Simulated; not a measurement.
# What PBE and PBE0 cost for Al3Cl3

Al3Cl3 has 6 atoms, and is taken here with a charge of −1 and with spin multiplicity 2. A run at the PBE0-D4/def2-TZVPD level (267 basis functions) took 37 s, on 4 threads of an Arm Neoverse V1. Every run below took under a minute.

Neighbour distances: Al–Cl 2.11 to 2.52 Å, Al–Al 2.57 to 2.77 Å. Single points, computed with an electronic-structure code. Settings: def2-TZVPD (267 functions); unrestricted; no search from other starts. Hardware for each run: 4 threads of an Arm Neoverse V1.

| Method | Energy (hartree) | Wall time | Notes |
| --- | --- | --- | --- |
| PBE-D4 | −2107.25982 | 9.5 s | started from an earlier run |
| B97M-V | −2107.67841 | 31 s | started from an earlier run |
| PBE0-D4 | −2107.42875 | 37 s |  |

No ratio to PBE-D4 is drawn for B97M-V or PBE0-D4, because of different settings or a start from an earlier run. The highest filled level lies above zero in at least one run, where the extra charge is then held only by the finite basis.

The PBE0-D4 run was launched with `dft run in.yaml --threads 4 --pin off --events-out ev --progress --plain --max-ram 4787MiB`.

Each time is the wall time of a single run on a shared host, where other jobs can slow it. The times of the program are those of a development build of December 2026. Results belong to these settings; their convergence is not shown here.
